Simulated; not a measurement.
# Zn16AlO16: results and run times by method

The system is a supercell of composition Zn16AlO16 with a charge of +1 per cell. A run at the HSE06 level (33 atoms, 1×1×1 shifted k mesh) took 21 s, on 8 threads of an Intel Xeon 6975P-C (Granite Rapids), building on an earlier run. Every run below took under a minute.

Cell: 33 atoms, edges of 6.560, 6.560 and 10.588 Å, angles of 90°, 90° and 120°, 11.96 Å³ per atom. Single points with forces, run with an electronic-structure code. Settings: a 1×1×1 shifted k mesh; no spin polarisation. Hardware for each run: 8 threads of an Intel Xeon 6975P-C (Granite Rapids).

| Method | Basis | Gap (eV) | Largest force (eV/Å) | Wall time | Notes |
| --- | --- | --- | --- | --- | --- |
| LDA | PAW (an earlier set), 420 eV | 0.90 | 0.302 | 2.0 s |  |
| PBE | PAW (an earlier set), 550 eV | 0.93 | 0.017 | 2.8 s |  |
| r²SCAN | PAW (an earlier set), 500 eV | 1.00 | 0.242 | 3.2 s |  |
| HSE06 | PAW (an earlier set), 420 eV | 1.56 | 0.441 | 21 s | started from an earlier run; also populations and analysis of states |

No ratio to PBE is drawn for r²SCAN or HSE06, since the runs differ in settings. The gap is 0.66 eV wider with HSE06 than with LDA. At one k point in this cell, the results of HSE06 may be off.

The HSE06 run was launched with `dft run input.yaml --threads 8 --pin off --max-ram 18841MiB --backend cpu --events-out ev --progress --plain --runs-dir out`.

Each time is the wall time of a single run on a host shared with other jobs, which makes it rough. The program was a development build of December 2026, and later builds may differ in speed. Gaps lie between the cell's highest filled and lowest empty level on the k mesh. The 1×1×1 mesh is coarse, and a denser one would cost more. The results hold for the settings shown, and need not be converged.
